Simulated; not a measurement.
# GePHS at 10 levels of theory: results, times and hardware

GePHS has 4 atoms, and is taken here with a charge of +1 and with spin multiplicity 2. A run at the CCSDT(Q)/cc-pVDZ level (68 basis functions) needed 9.9 min, on 1 thread of an Intel Xeon at 2.5 GHz.

Neighbour distances: Ge–S 2.18 Å, Ge–P 2.01 Å, S–H 1.35 Å. Single points, computed with an electronic-structure code. Settings: cc-pVDZ (68 functions). Each run used 1 thread of an Intel Xeon at 2.5 GHz.

| Method | Energy (hartree) | Correlation energy (hartree) | Wall time | Notes |
| --- | --- | --- | --- | --- |
| PBE | −2816.15174 | – | 12 s | unrestricted |
| r²SCAN | −2816.72165 | – | 22 s | unrestricted |
| HF | −2813.88249 | – | 26 s | unrestricted |
| B3LYP | −2816.86479 | – | 19 s | unrestricted |
| PBE0 | −2816.25591 | – | 18 s | unrestricted |
| ωB97M-V | −2816.62721 | – | 55 s | unrestricted |
| B2PLYP | −2816.10077 | – | 22 s | 24 frozen orbitals; unrestricted |
| RPA@PBE | −2814.36435 | −0.53059 | 24 s | 24 frozen orbitals; unrestricted |
| CCSD(T) | −2814.22908 | −0.35202 | 2.1 min | 24 frozen orbitals; restricted open-shell |
| CCSDT(Q) | −2814.23281 | −0.35031 | 9.9 min | 24 frozen orbitals; unrestricted |

No ratio to PBE is drawn for the higher levels, because of different settings or searches for a lower state. ⟨S²⟩ of the unrestricted determinant reaches 1.00, against 0.75 for a pure spin state. The T1 diagnostic reaches 0.056, so coupled cluster is less dependable here than usual. A busy host probably lengthened the run of CCSD(T).

The CCSDT(Q) run was launched with `dft run in.yaml --threads 1 --pin off --events-out ev --progress --plain --max-ram 2393MiB`.

Each time is the wall time of a single run on a shared host, where other jobs can slow it. The program was a development build of December 2026, and later builds may differ in speed. Unless noted, its times include a search for a lower state from other starts. The results hold for the settings shown, and need not be converged.
